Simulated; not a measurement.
Timings for CH5ISn2: HF and r²SCAN

CH5ISn2 (SMILES [CH3][Sn](=[SnH2])[I]) has 9 atoms, and is taken here as neutral and with spin multiplicity 1. A run at the r²SCAN-D4/def2-SVP level (117 basis functions) took 2.8 s, on 2 threads of an Arm Neoverse V1.

Neighbour distances include: Sn–I 2.70 Å, Sn–Sn 2.93 Å, Sn–C 2.26 Å, Sn–H 1.80 to 1.81 Å. Single points, computed with an electronic-structure code. Each run used 2 threads of an Arm Neoverse V1.

Method     Basis                     Energy (hartree)  Wall time  Notes
r²SCAN-D4  def2-SVP (117 functions)  −767.64937        2.8 s      no search from other starts; core potential
HF         STO-3G (91 functions)     −18817.59530      2.4 s

No cost ratio is given, since the runs differ in settings.

The r²SCAN-D4/def2-SVP run was launched with:
    dft run input.yaml --threads 2 --pin off --max-ram 4350MiB --events-out events.jsonl --progress --plain --runs-dir runs

Times are wall-clock times, each measured once on a host shared with other jobs, which makes it rough. The times of the program are those of a development build of December 2026. Unless noted, its times include a search for a lower state from other starts. The results hold for the settings shown, and need not be converged.
